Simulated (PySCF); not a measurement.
# The cost of calculations on C7H6FN

C7H6FN (SMILES C=C1C(=CF)CC1C#N) has 15 atoms, and is taken here as neutral and with spin multiplicity 1. A TDDFT calculation at the PBE0/def2-SVPD level (231 basis functions) finished in 81 s in PySCF, on 1 thread of an Intel Xeon at 2.7 GHz.

Neighbour distances: C–F 1.34 Å, C–N 1.14 Å, C–C 1.32 to 1.55 Å, C–H 1.08 to 1.09 Å. TDDFT calculation with polarisability, computed with PySCF 2.14.0 (with in-house routines). Settings: def2-SVPD (231 functions); density fitting. PBE0 (6 singlets and 2 triplets) took 81 s on 1 thread of an Intel Xeon at 2.7 GHz. Result: lowest singlet excitation 5.24 eV, HOMO–LUMO gap 5.49 eV.

Neighbour distances: C–F 1.34 Å, C–N 1.14 Å, C–C 1.32 to 1.55 Å, C–H 1.08 to 1.09 Å. TDDFT calculation with polarisability and fields on a grid, run with PySCF 2.14.0 (with in-house routines). Settings: def2-SVPD (231 functions); density fitting. ωB97X (1 singlet) took 33 s on 1 thread of an Arm Neoverse V2. Result: lowest singlet excitation 5.49 eV, HOMO–LUMO gap 9.82 eV.

Each time is the wall time of a single run on a host shared with other jobs, which makes it rough. Results belong to these settings; their convergence is not shown here.
